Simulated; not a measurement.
The cost of calculations on CrO5

CrO5 (SMILES [O][O][Cr](=[O])(=[O])[O-]) has 6 atoms, and is taken here with a charge of −1 and with spin multiplicity 2. A run at the PBE0-D4/def2-SVPD level (149 basis functions) needed 57 s, on 4 threads of an AMD EPYC (Zen 3). Every run below took under ten minutes.

Neighbour distances: Cr–O 1.59 to 1.90 Å, O–O 1.29 Å. Single points, computed with an electronic-structure code. Settings: unrestricted. Each run used 4 threads of an AMD EPYC (Zen 3).

Method     Basis                      Energy (hartree)  Wall time  Notes
LDA        def2-TZVPPD                −1416.01997       42 s
PBE-D4     def2-TZVPPD                −1420.29420       69 s
r²SCAN-D4  def2-TZVPPD                −1420.65720       1.7 min
B3LYP-D4   def2-TZVPPD                −1420.83355       2.2 min
PBE0-D4    def2-SVPD (149 functions)  −1419.59598       57 s
ωB97M-V    def2-TZVPPD                −1420.60212       4.6 min
B2PLYP     def2-TZVPPD                −1420.46512       6.2 min    10 frozen orbitals

No ratio to PBE-D4/def2-TZVPPD is drawn for the higher levels, because of different settings or searches for a lower state. ⟨S²⟩ of the unrestricted determinant reaches 0.99, against 0.75 for a pure spin state.

The PBE0-D4/def2-SVPD run was launched with:
    dft run input.yaml --threads 4 --pin off --max-ram 10240MiB --backend cpu --events-out ev --progress --plain --runs-dir out

Times are wall-clock times, each measured once on a shared host, where other jobs can slow it. The program was a development build of December 2026, and later builds may differ in speed. Unless noted, its times include a search for a lower state from other starts. Results belong to these settings; their convergence is not shown here.
